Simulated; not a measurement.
# The cost of calculations on MoS2

MoS2 has 3 atoms, and is taken here with a charge of +1 and with spin multiplicity 2. A run at the PBE0-D4/def2-TZVP level (114 basis functions) needed 9.0 s, on 4 threads of an Arm Neoverse V1, building on an earlier run. Every run below took under ten seconds.

Neighbour distances: Mo–S 2.25 Å, S–S 2.02 Å. Single points, computed with an electronic-structure code. Settings: def2-TZVP (114 functions); unrestricted; no search from other starts; core potential; started from an earlier run. Each one ran with 4 threads of an Arm Neoverse V1.

| Method | Energy (hartree) | Wall time | Notes |
| --- | --- | --- | --- |
| PBE-D4 | −864.01363 | 3.9 s | also forces |
| revPBE-D4 | −864.24748 | 3.8 s |  |
| r²SCAN-D4 | −864.29831 | 9.5 s |  |
| HF | −862.37841 | 4.6 s |  |
| PBE0-D4 | −864.02812 | 9.0 s |  |

No ratio to PBE-D4 is drawn for r²SCAN-D4 or PBE0-D4, since the runs differ in settings. ⟨S²⟩ of the unrestricted determinant reaches 2.69, against 0.75 for a pure spin state.

The PBE0-D4 run was launched with `dft run in.yaml --threads 4 --pin off --events-out ev --progress --plain --max-ram 3916MiB`.

Times are wall-clock times, each measured once on a shared host, where other jobs can slow it. The program was a development build of December 2026, and later builds may differ in speed. Results belong to these settings; their convergence is not shown here.
